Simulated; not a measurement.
# The cost of calculations on C2H9NOSiZn

C2H9NOSiZn (SMILES C[N](C)[Zn][O][SiH3]) has 15 atoms, and is taken here as neutral and with spin multiplicity 3, which need not be its ground state. A run at the B3LYP/x2c-TZVPPall level (356 basis functions) needed 8.0 s, on one NVIDIA H100 GPU and 2 threads of an AMD EPYC 7R13 (Zen 3).

Neighbour distances include: Zn–O 1.76 Å, Zn–N 1.80 Å, Si–O 1.62 Å, C–N 1.44 Å. Single point with forces, run with an electronic-structure code. Settings: x2c-TZVPPall (356 functions); unrestricted. B3LYP took 8.0 s on one NVIDIA H100 GPU and 2 threads of an AMD EPYC 7R13 (Zen 3). Result: energy −2297.81995 hartree, dipole 8.57 D.

Another geometry was used too. Neighbour distances include: Zn–O 1.82 Å, Zn–N 1.82 Å, Si–O 1.56 Å, C–N 1.37 to 1.56 Å. The geometry need not be a minimum. Single point with forces, run with an electronic-structure code. Settings: def2-TZVPP (356 functions); unrestricted; scalar-relativistic. revPBE-D3(BJ)-ATM took 13 s on one NVIDIA H100 GPU and 2 threads of an AMD EPYC 7R13 (Zen 3). Result: energy −2294.05864 hartree, dipole 7.94 D.

The B3LYP/x2c-TZVPPall run was launched with `dft run in.yaml --threads 2 --pin off --events-out ev --progress --plain --max-ram 22528MiB --backend cuda --devices 0, --max-vram 18GiB`.

Times are wall-clock times, each measured once on a host shared with other jobs, which makes it rough. Other jobs may have used the GPU too. The program was a development build of December 2026, and later builds may differ in speed. Unless noted, its times include a search for a lower state from other starts. Results belong to these settings; their convergence is not shown here.
